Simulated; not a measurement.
# How long does CCSD(T) take for MoN2H4SO?

MoN2H4SO (SMILES [NH2][Mo]([NH2])(=[O])=[S]) has 9 atoms, and is taken here as neutral and with spin multiplicity 1. A run at the CCSD(T)/def2-TZVPP level (247 basis functions) took 2.8 min, on 4 threads of an Intel Xeon Platinum 8488C (Sapphire Rapids). Every run below took under five minutes.

Neighbour distances: Mo–S 2.12 Å, Mo–O 1.67 Å, Mo–N 1.92 Å, N–H 1.01 Å. Single points, computed with an electronic-structure code. Settings: core potential. Each run used 4 threads of an Intel Xeon Platinum 8488C (Sapphire Rapids).

| Method | Basis | Energy (hartree) | Correlation energy (hartree) | HOMO–LUMO gap (eV) | Dipole (D) | Wall time | Notes |
| --- | --- | --- | --- | --- | --- | --- | --- |
| LDA | def2-TZVPP (247 functions) | −650.89851 | – | 2.94 | – | 1.2 s |  |
| BLYP-D4 | def2-TZVPP (247 functions) | −653.77332 | – | 2.92 | – | 1.9 s |  |
| B97M-V | def2-TZVPP (247 functions) | −653.65941 | – | 3.37 | – | 6.0 s |  |
| r²SCAN-D4 | def2-TZVPP (247 functions) | −653.72572 | – | 3.26 | 4.04 | 3.4 s | also forces |
| BHLYP-D4 | def2-TZVPP (247 functions) | −653.53934 | – | 6.79 | – | 2.7 s |  |
| HSE06-D4 | def2-TZVPP (247 functions) | −653.41801 | – | 4.10 | – | 3.1 s |  |
| PBE0-D4 | def2-TZVPP (247 functions) | −653.43456 | – | 4.87 | – | 2.6 s |  |
| B2PLYP | def2-TZVPP (247 functions) | −653.46171 | – | – | – | 7.0 s | 8 frozen orbitals |
| MP2 | def2-QZVPP (442 functions) | −652.92043 | −1.58412 | – | – | 19 s | 8 frozen orbitals |
| RPA@PBE | def2-TZVPP (247 functions) | −653.34412 | −2.11396 | – | – | 4.8 s | 8 frozen orbitals |
| CCSD(T) | def2-TZVPP (247 functions) | −652.80709 | −1.49583 | – | – | 2.8 min | 8 frozen orbitals |

On like hardware and at like settings, B2PLYP/def2-TZVPP took about 5.6 times as long as LDA/def2-TZVPP, RPA@PBE/def2-TZVPP about 3.8 times and CCSD(T)/def2-TZVPP about 130 times. No ratio to LDA/def2-TZVPP is drawn for r²SCAN-D4/def2-TZVPP or MP2/def2-QZVPP, since the runs differ in settings.

The CCSD(T)/def2-TZVPP run was launched with `dft run in.yaml --threads 4 --pin off --events-out ev --progress --plain --max-ram 10444MiB`.

Each time is the wall time of a single run on a shared host, where other jobs can slow it. The times of the program are those of a development build of December 2026. Unless noted, its times include a search for a lower state from other starts. Results belong to these settings; their convergence is not shown here.
